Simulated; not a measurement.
The cost of calculations on GeN2H6F4

GeN2H6F4 has 13 atoms, and is taken here with a charge of +1 and with spin multiplicity 2. A run at the RPA@r²SCAN/def2-TZVP level (270 basis functions) took 32 s, on 4 threads of an Arm Neoverse V2. Every run below took under a minute.

Neighbour distances: Ge–F 1.62 to 1.94 Å, Ge–N 1.86 to 2.24 Å, N–H 0.87 to 1.23 Å. The geometry need not be a minimum. Single point, run with an electronic-structure code. Settings: def2-TZVP (270 functions); unrestricted; no search from other starts. RPA@r²SCAN (15 frozen orbitals) took 32 s on 4 threads of an Arm Neoverse V2. Result: energy −2587.77555 hartree, correlation energy −2.55438 hartree.

Another geometry was used too. Neighbour distances: Ge–F 1.56 to 1.96 Å, Ge–N 1.91 to 2.17 Å, N–H 0.86 to 1.21 Å. The geometry need not be a minimum. Single point with forces, computed with an electronic-structure code. Settings: cc-pVTZ (307 functions); unrestricted. revPBE0 took 57 s on 4 threads of an Arm Neoverse V2. Result: energy −2589.00628 hartree.

The RPA@r²SCAN/def2-TZVP run was launched with:
    dft run in.yaml --threads 4 --pin off --events-out ev --progress --plain --max-ram 4787MiB

Each time is the wall time of a single run on a host shared with other jobs, which makes it rough. The times of the program are those of a development build of December 2026. Unless noted, its times include a search for a lower state from other starts. Results belong to these settings; their convergence is not shown here.
